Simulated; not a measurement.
# The cost of calculations on C2H4ClKSi

C2H4ClKSi has 9 atoms, and is taken here as neutral and with spin multiplicity 1. A run at the r²SCAN-D4/def2-SVP level (108 basis functions) finished in 5.4 s, on 2 threads of an Intel Xeon at 2.5 GHz (Skylake/Cascade Lake). Every run below took under ten seconds.

Neighbour distances include: K–Cl 2.71 Å, K–Si 3.81 Å, Si–Cl 2.14 Å, K–C 3.06 to 3.29 Å. Single points, computed with an electronic-structure code. Each one ran with 2 threads of an Intel Xeon at 2.5 GHz (Skylake/Cascade Lake).
- r²SCAN-D4 (def2-SVP, 108 functions; no search from other starts): 5.4 s; energy −1427.74741 hartree
- HF (STO-3G, 45 functions): 0.96 s; energy −1410.41315 hartree

No ratio is drawn from the two times, since the runs differ in settings.

The r²SCAN-D4/def2-SVP run was launched with `dft run input.yaml --threads 2 --pin off --max-ram 4350MiB --events-out events.jsonl --progress --plain --runs-dir runs`.

Times are wall-clock times, each measured once on a host shared with other jobs, which makes it rough. The program was a development build of December 2026, and later builds may differ in speed. Unless noted, its times include a search for a lower state from other starts. Results belong to these settings; their convergence is not shown here.
